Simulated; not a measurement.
Mo24NHS47 at 3 levels of theory: results, times and hardware

The system is a supercell of composition Mo24NHS47. A run at the HSE06 level (73 atoms, 1×1×1 shifted k mesh) took 18 s, on one NVIDIA H100 GPU and 4 threads of an AMD EPYC 7R13 (Zen 3), building on an earlier run. Every run below took under a minute.

Cell: 73 atoms, edges of 10.816, 10.816 and 12.083 Å, angles of 90°, 90° and 120°, 16.77 Å³ per atom. Single points with forces, computed with an electronic-structure code. Settings: no spin polarisation. Each one ran with one NVIDIA H100 GPU and 4 threads of an AMD EPYC 7R13 (Zen 3).

Method  Basis                         k mesh         Gap (eV)  Largest force (eV/Å)  Wall time  Notes
PBE     PAW (an earlier set), 420 eV  2×2×2 shifted  1.21      0.063                 7.7 s      started from an earlier run; also populations and analysis of states
r²SCAN  PAW (an earlier set), 500 eV  1×1×1 shifted  1.86      0.282                 3.9 s
HSE06   PAW (an earlier set), 420 eV  1×1×1 shifted  2.36      0.593                 18 s       started from an earlier run; also populations and analysis of states

No ratio to PBE is drawn for r²SCAN or HSE06, since the runs differ in settings.

Times are wall-clock times, each measured once on a shared host, where other jobs can slow it. Other jobs may have used the GPU too. The program was a development build of December 2026, and later builds may differ in speed. Gaps lie between the cell's highest filled and lowest empty level on the k mesh. The results hold for the settings shown, and need not be converged.
